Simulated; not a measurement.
# Ba7Hf8BiO24: results and run times by method

The system is a supercell of composition Ba7Hf8BiO24 with a charge of +2 per cell. A run at the HSE06 level (40 atoms, 1×1×1 shifted k mesh) took 25 s, on one NVIDIA GB200 GPU and 8 threads of an Arm Neoverse V2. Every run below took under a minute.

Cell: 40 atoms, edges of 8.315 Å, angles of 90°, 14.37 Å³ per atom. Single point with forces, populations and analysis of states, run with an electronic-structure code. Settings: plane waves to 420 eV with PAW; a 1×1×1 shifted k mesh; spin-polarised; symmetry off. HSE06 took 25 s on one NVIDIA GB200 GPU and 8 threads of an Arm Neoverse V2. Result: gap 0.46 eV, largest force 0.325 eV/Å, net moment 1.00 μB.

At one k point in this cell, the results of HSE06 may be off.

Starting cell: 40 atoms, edges of 8.315 Å, angles of 90°, 14.37 Å³ per atom. Its atoms' positions may differ from those above. Relaxation of the atoms, computed with an electronic-structure code. Further output: populations. Settings: plane waves to 420 eV with PAW; a 1×1×1 shifted k mesh; spin-polarised; symmetry off. PBEsol took 14 s on one NVIDIA GB200 GPU and 8 threads of an Arm Neoverse V2. Result: gap 0.06 eV, net moment 1.00 μB.

The HSE06 run was launched with `dft run in.yaml --threads 8 --pin off --max-ram 118750MiB --runs-dir r --events-out ev --progress --plain --backend cuda --devices 0, --max-vram 170GiB`.

Times are wall-clock times, each measured once on a shared host, where other jobs can slow it. Other jobs may have used the GPU too. The times of the program are those of a development build of December 2026. With spin, its times can include a search for a lower state. Gaps lie between the cell's highest filled and lowest empty level on the k mesh. The 1×1×1 mesh is coarse, and a denser one would cost more. The results hold for the settings shown, and need not be converged.
